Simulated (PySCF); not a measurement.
C4H8FPS: results and run times by method

C4H8FPS (SMILES CSCP=C(C)F) has 15 atoms, and is taken here as neutral and with spin multiplicity 1. An NMR calculation at the PBE0/pcSseg-1 level (173 basis functions) finished in 26 s in PySCF, on 1 thread of an Arm Neoverse V1.

Neighbour distances include: C–S 1.81 to 1.83 Å, C–P 1.68 to 1.87 Å, C–F 1.35 Å, C–C 1.49 Å. NMR calculations, computed with PySCF 2.14.0 (with in-house routines). Settings: density fitting. Each run used 1 thread of an Arm Neoverse V1.

Method  Basis                     Mean C shielding (ppm)  Mean H shielding (ppm)  HOMO–LUMO gap (eV)  Wall time  Notes
BP86    IGLO-II (228 functions)   103.5                   29.17                   2.87                22 s       continuum solvent, dimethylsulfoxide
PBE0    pcSseg-1 (173 functions)  105.6                   29.04                   4.89                26 s       also field gradients and a triplet excitation

No cost ratio is given, since the runs differ in settings.

Each time is the wall time of a single run on a shared host, where other jobs can slow it. The results hold for the settings shown, and need not be converged.
